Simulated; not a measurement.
# WGa47O72 at 2 levels of theory: results, times and hardware

The system is a supercell of composition WGa47O72 with a charge of +2 per cell. A run at the HSE06 level (120 atoms, 1×1×1 shifted k mesh) took 1.9 min, on one NVIDIA GB200 GPU and 8 threads of an Arm Neoverse V2.

Cell: 120 atoms, edges of 12.277, 9.142 and 11.621 Å, angles of 90°, 103.7° and 90°, 10.56 Å³ per atom. Single point with forces, populations and analysis of states, run with an electronic-structure code. Settings: plane waves to 420 eV with PAW; a 1×1×1 shifted k mesh; spin-polarised; symmetry off. HSE06 took 1.9 min on one NVIDIA GB200 GPU and 8 threads of an Arm Neoverse V2. Result: gap 2.34 eV, largest force 0.226 eV/Å, net moment 1.00 μB.

Starting cell: 120 atoms, edges of 12.277, 9.142 and 11.621 Å, angles of 90°, 103.7° and 90°, 10.56 Å³ per atom. Its atoms' positions may differ from those above. Relaxation of the atoms, computed with an electronic-structure code. Further output: populations. Settings: plane waves to 420 eV with PAW; a 1×1×1 shifted k mesh; spin-polarised; symmetry off. PBEsol took 13 s on one NVIDIA GB200 GPU and 8 threads of an Arm Neoverse V2. Result: gap 0.62 eV, net moment 1.00 μB.

The HSE06 run was launched with `dft run in.yaml --threads 8 --pin off --max-ram 118750MiB --runs-dir r --events-out ev --progress --plain --backend cuda --devices 0, --max-vram 170GiB`.

Times are wall-clock times, each measured once on a shared host, where other jobs can slow it. Other jobs may have used the GPU too. The times of the program are those of a development build of December 2026. With spin, its times can include a search for a lower state. Gaps lie between the cell's highest filled and lowest empty level on the k mesh. The results hold for the settings shown, and need not be converged.
